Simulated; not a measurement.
How long does CCSD(T) take for Pt3N?

Pt3N has 4 atoms, and is taken here with a charge of +1 and with spin multiplicity 1. A run at the CCSD(T)/def2-TZVP level (151 basis functions) took 84 s, on 4 threads of an Arm Neoverse V1, building on an earlier run. Every run below took under five minutes.

Neighbour distances: Pt–Pt 2.55 to 3.06 Å, Pt–N 1.79 Å. Single points, run with an electronic-structure code. Settings: core potential. Hardware for each run: 4 threads of an Arm Neoverse V1.

Method     Basis                      Energy (hartree)  Correlation energy (hartree)  HOMO–LUMO gap (eV)  Wall time  Notes
PBE-D4     def2-TZVP (151 functions)  −412.61140        –                             0.31                2.1 s      no search from other starts; started from an earlier run
r²SCAN-D4  def2-TZVP (151 functions)  −412.63605        –                             0.54                4.5 s      no search from other starts; started from an earlier run
B3LYP-D4   def2-TZVP (151 functions)  −412.61838        –                             2.03                2.9 s      no search from other starts; started from an earlier run
PBE0-D4    def2-TZVP (151 functions)  −412.39805        –                             2.51                2.9 s      no search from other starts; started from an earlier run
ωB97M-V    def2-TZVP (151 functions)  −412.16287        –                             6.78                16 s       no search from other starts; started from an earlier run
B2GP-PLYP  def2-SVP (110 functions)   −411.52199        –                             –                   4.7 s      1 frozen orbital
RPA@PBE    def2-TZVP (151 functions)  −411.30981        −2.08111                      –                   14 s       1 frozen orbital; no search from other starts; started from an earlier run
CCSD(T)    def2-TZVP (151 functions)  −410.87416        −1.52170                      –                   84 s       1 frozen orbital; no search from other starts; started from an earlier run

No ratio to PBE-D4/def2-TZVP is drawn for the higher levels, because of different settings or a start from an earlier run. The T1 diagnostic reaches 0.048, so coupled cluster is less dependable here than usual.

The CCSD(T)/def2-TZVP run was launched with:
    dft run in.yaml --threads 4 --pin off --events-out ev --progress --plain --max-ram 3916MiB

Each time is the wall time of a single run on a shared host, where other jobs can slow it. The times of the program are those of a development build of December 2026. Unless noted, its times include a search for a lower state from other starts. Results belong to these settings; their convergence is not shown here.
